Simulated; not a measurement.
How long does CCSD(T) take for SnGeH2ClF2?

SnGeH2ClF2 has 7 atoms, and is taken here with a charge of +1 and with spin multiplicity 1. A run at the CCSD(T)/def2-SVP level (114 basis functions) needed 24 s, on 2 threads of an Arm Neoverse V2. Every run below took under a minute.

Neighbour distances include: Sn–F 2.45 Å, Ge–Cl 2.09 Å, Ge–F 1.81 Å, Sn–H 1.79 Å. Single points, computed with an electronic-structure code. Settings: core potential. Each one ran with 2 threads of an Arm Neoverse V2.

Method   Basis                       Energy (hartree)  Correlation energy (hartree)  HOMO–LUMO gap (eV)  Wall time  Notes
PBE0     def2-TZVPD (254 functions)  −2951.74963       –                             4.78                16 s       also forces
MP2      def2-TZVPP (230 functions)  −2949.47109       −1.22834                      –                   8.7 s      20 frozen orbitals
CCSD(T)  def2-SVP (114 functions)    −2948.41734       −0.85911                      –                   24 s       20 frozen orbitals

No ratio to PBE0/def2-TZVPD is drawn for MP2/def2-TZVPP or CCSD(T)/def2-SVP, since the runs differ in settings.

The CCSD(T)/def2-SVP run was launched with:
    dft run input.yaml --threads 2 --pin off --max-ram 4350MiB --events-out events.jsonl --progress --plain --runs-dir runs

Times are wall-clock times, each measured once on a host shared with other jobs, which makes it rough. The times of the program are those of a development build of December 2026. Unless noted, its times include a search for a lower state from other starts. The results hold for the settings shown, and need not be converged.
